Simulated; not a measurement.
# Timings for C2H7Si2: LDA, CCSD(T) and more

C2H7Si2 (SMILES [SiH2]C=C[SiH3]) has 11 atoms, and is taken here as neutral and with spin multiplicity 2. A run at the CCSD(T)/def2-TZVPP level (244 basis functions) needed 18 min, on 4 threads of an Arm Neoverse V2.

Neighbour distances: Si–C 1.84 to 1.86 Å, C–C 1.35 Å, Si–H 1.49 Å, C–H 1.09 Å. Single points, run with an electronic-structure code. Settings: unrestricted. Hardware for each run: 4 threads of an Arm Neoverse V2.

| Method | Basis | Energy (hartree) | Correlation energy (hartree) | Dipole (D) | Wall time | Notes |
| --- | --- | --- | --- | --- | --- | --- |
| LDA | def2-TZVPP (244 functions) | −656.27191 | – | – | 1.5 s |  |
| revPBE-D4 | def2-TZVPP (244 functions) | −659.25806 | – | – | 2.6 s |  |
| B97M-V | def2-TZVPP (244 functions) | −659.22881 | – | – | 12 s |  |
| r²SCAN-D4 | def2-TZVPP (244 functions) | −659.27356 | – | 0.20 | 7.0 s | also forces |
| BHLYP-D4 | def2-TZVPP (244 functions) | −659.33658 | – | – | 5.5 s |  |
| HSE06-D4 | def2-TZVPP (244 functions) | −659.01546 | – | – | 5.5 s |  |
| PBE0-D4 | def2-TZVPP (244 functions) | −659.03435 | – | – | 5.0 s |  |
| B2PLYP | def2-TZVPP (244 functions) | −659.05313 | – | – | 6.5 s | 12 frozen orbitals |
| MP2 | def2-QZVPP (464 functions) | −658.26650 | −0.57982 | – | 26 s | 12 frozen orbitals |
| RPA@PBE | def2-TZVPP (244 functions) | −658.62918 | −1.02310 | – | 6.0 s | 12 frozen orbitals |
| CCSD(T) | def2-TZVPP (244 functions) | −658.29863 | −0.63342 | – | 18 min | 12 frozen orbitals |

No ratio to LDA/def2-TZVPP is drawn for the higher levels, because of different settings or searches for a lower state. ⟨S²⟩ of the unrestricted determinant reaches 0.91, against 0.75 for a pure spin state.

The CCSD(T)/def2-TZVPP run was launched with `dft run in.yaml --threads 4 --pin off --events-out ev --progress --plain --max-ram 10444MiB`.

Each time is the wall time of a single run on a host shared with other jobs, which makes it rough. The program was a development build of December 2026, and later builds may differ in speed. Unless noted, its times include a search for a lower state from other starts. The results hold for the settings shown, and need not be converged.
